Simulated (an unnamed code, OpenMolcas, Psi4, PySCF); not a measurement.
Timings for Si2NH7: PBE, CCSD(T) and more

Si2NH7 has 10 atoms, and is taken here with a charge of +1 and with spin multiplicity 2. A run at the CCSD(T)/6-31G* level (64 basis functions) took 26 s in Psi4, on 1 thread of an Intel Xeon at 2.7 GHz.

Neighbour distances: Si–N 1.73 Å, Si–H 1.48 to 1.49 Å, N–H 1.01 Å. Single points, run with Psi4 1.11. Settings: 6-31G* (64 functions); unrestricted. Each one ran with 1 thread of an Intel Xeon at 2.7 GHz.

Method   Energy (hartree)  Correlation energy (hartree)  Wall time  Notes
PBE      −637.20079        –                             29 s
revPBE   −637.44441        –                             44 s       also forces
M06-L    −637.58398        –                             84 s       also forces
TPSS     −637.65537        –                             92 s       also forces
HF       −636.06640        –                             6.9 s      also forces
B3LYP    −637.62914        –                             43 s       also forces
BHLYP    −637.54899        –                             44 s       also forces
PBE0     −637.26508        –                             41 s       also forces
B2PLYP   −637.24076        –                             25 s       11 frozen orbitals; density fitting for correlation
MP2      −636.34897        −0.28257                      5.7 s      11 frozen orbitals
MP3      −636.38984        −0.32344                      7.8 s      11 frozen orbitals
CCSD(T)  −636.41581        −0.34941                      26 s       11 frozen orbitals

At the same numerical settings on the same kind of machine, TPSS took about 2.1 times as long as revPBE, and BHLYP about as long. No ratio to revPBE is drawn for some of the others, since the runs differ in settings. MP2 gives 81 % of the correlation energy of CCSD(T). The T1 diagnostic reaches 0.050, so coupled cluster is less dependable here than usual.

The geometry is the same as above. Single points, run with PySCF 2.14.0. Settings: 6-31G* (64 functions); unrestricted.

Method   Energy (hartree)  Correlation energy (hartree)  Hardware                   Notes
PBE      −637.20079        –                             1 thread, Arm Neoverse V2
r²SCAN   −637.49585        –                             1 thread, Arm Neoverse V2
PBE0     −637.26508        –                             1 thread, Arm Neoverse V2
B2PLYP   −637.24084        –                             1 thread, Arm Neoverse V1  11 frozen orbitals
CCSD(T)  −636.41581        −0.34941                      1 thread, Arm Neoverse V2  11 frozen orbitals

The geometry is the same as above. Single points, computed with OpenMolcas 26.06. Settings: 6-31G* (64 functions). Hardware for each run: 1 thread of an Arm Neoverse N1.

Method   Energy (hartree)  Notes
PBE      −637.20079        unrestricted
r²SCAN   −637.49588        unrestricted
HF       −636.06640        unrestricted
B3LYP    −637.62914        unrestricted
CCSD(T)  −636.41584        11 frozen orbitals; restricted open-shell

Another geometry was used too. Neighbour distances: Si–N 1.83 Å, Si–H 1.48 to 1.49 Å, N–H 1.03 Å. Single points, run with the unnamed code. Settings: def2-TZVP (147 functions); unrestricted. Each one ran with 1 thread of an Intel Xeon Platinum 8488C (Sapphire Rapids).

Method   Energy (hartree)  Correlation energy (hartree)  Notes
PBE      −637.30393        –
r²SCAN   −637.59913        –
HF       −636.18524        –
ωB97M-V  −637.59589        –
MP2      −636.57969        −0.39444                      11 frozen orbitals

No ratio to PBE is drawn for r²SCAN, ωB97M-V or MP2, because of searches for a lower state.

The CCSD(T)/6-31G* (Psi4) run was launched with:
    psi4 -i calc.inp -o calc.out -n 1

Times are wall-clock times, each measured once on a host shared with other jobs, which makes it rough. The results hold for the settings shown, and need not be converged.
